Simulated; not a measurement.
# What PBE and r²SCAN cost for HgCd3Te4

The system is a periodic cell of composition HgCd3Te4. A relaxation of cell and atoms at the r²SCAN level (16 atoms, 4×4×4 k mesh) needed 16 min, on 8 threads of an AMD EPYC 7R43 (Zen 3).

Starting cell: 16 atoms, space group P1, edges of 7.931, 7.931 and 9.158 Å, angles of 90°, 106.8° and 99.6°, 33.95 Å³ per atom. Relaxations of cell and atoms, run with an electronic-structure code. Settings: no spin polarisation.

| Method | Basis | k mesh | Relaxed volume (Å³/atom) | Gap (eV) | Wall time | Hardware | Notes |
| --- | --- | --- | --- | --- | --- | --- | --- |
| PBE | PAW (an earlier set), 420 eV | 6×6×4 | 36.39 | 0.19 | 8.7 min | 8 threads, Intel Xeon 6975P-C (Granite Rapids) | also fields on a grid |
| PBEsol | PAW (an earlier set), 420 eV | 6×6×4 | 34.24 | 0.26 | 7.5 min | 8 threads, Intel Xeon 6975P-C (Granite Rapids) | also fields on a grid |
| r²SCAN | PAW (an earlier set), 500 eV | 4×4×4 | 35.32 | 0.70 | 16 min | 8 threads, AMD EPYC 7R43 (Zen 3) |  |

No ratio to PBE is drawn for r²SCAN, since the runs differ in hardware and settings.

The r²SCAN run was launched with `dft run input.yaml --threads 8 --pin off --max-ram 22528MiB --backend cpu --events-out ev --progress --plain --runs-dir out`.

Times are wall-clock times, each measured once on a host shared with other jobs, which makes it rough. The program was a development build of December 2026, and later builds may differ in speed. Gaps are read on the k mesh, which can miss the band edges. Results belong to these settings; their convergence is not shown here.
